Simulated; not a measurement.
How long does PBE0 take for SnH4O?

SnH4O has 6 atoms, and is taken here as neutral and with spin multiplicity 3, which need not be its ground state. A run at the PBE0-D4/def2-TZVP level (105 basis functions) needed 7.1 s, on 4 threads of an Intel Xeon at 2.5 GHz. Every run below took under ten seconds.

Neighbour distances: Sn–O 1.97 Å, Sn–H 1.70 to 1.71 Å, O–H 0.96 Å. Single points, computed with an electronic-structure code. Settings: def2-TZVP (105 functions); unrestricted; no search from other starts; core potential. Each run used 4 threads of an Intel Xeon at 2.5 GHz.

Method     Energy (hartree)  Wall time  Notes
PBE-D4     −291.66396        4.4 s      started from an earlier run
r²SCAN-D4  −291.78771        7.0 s      started from an earlier run
PBE0-D4    −291.66419        7.1 s

No ratio to PBE-D4 is drawn for r²SCAN-D4 or PBE0-D4, because of different settings or a start from an earlier run.

The PBE0-D4 run was launched with:
    dft run in.yaml --threads 4 --pin off --events-out ev --progress --plain --max-ram 3916MiB

Times are wall-clock times, each measured once on a host shared with other jobs, which makes it rough. The times of the program are those of a development build of December 2026. Results belong to these settings; their convergence is not shown here.
